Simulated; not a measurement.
# How long does r²SCAN take for C3H2Li2?

C3H2Li2 has 7 atoms, and is taken here as neutral and with spin multiplicity 1. A run at the r²SCAN-D4/def2-SVP level (70 basis functions) took 1.1 s, on 1 thread of an Intel Xeon 6975P-C (Granite Rapids).

Neighbour distances: C–C 1.22 to 1.39 Å, Li–C 1.90 to 2.27 Å, Li–Li 2.60 Å, C–H 1.05 to 1.09 Å. Single points, computed with an electronic-structure code. Each one ran with 1 thread of an Intel Xeon 6975P-C (Granite Rapids).
- r²SCAN-D4 (def2-SVP, 70 functions; no search from other starts): 1.1 s; energy −130.25722 hartree
- HF (STO-3G, 27 functions): 0.12 s; energy −127.84897 hartree

No cost ratio is given, since the runs differ in settings.

The r²SCAN-D4/def2-SVP run was launched with `dft run input.yaml --threads 1 --pin off --max-ram 2610MiB --events-out events.jsonl --progress --plain --runs-dir runs`.

Times are wall-clock times, each measured once on a shared host, where other jobs can slow it. The times of the program are those of a development build of December 2026. Unless noted, its times include a search for a lower state from other starts. Results belong to these settings; their convergence is not shown here.
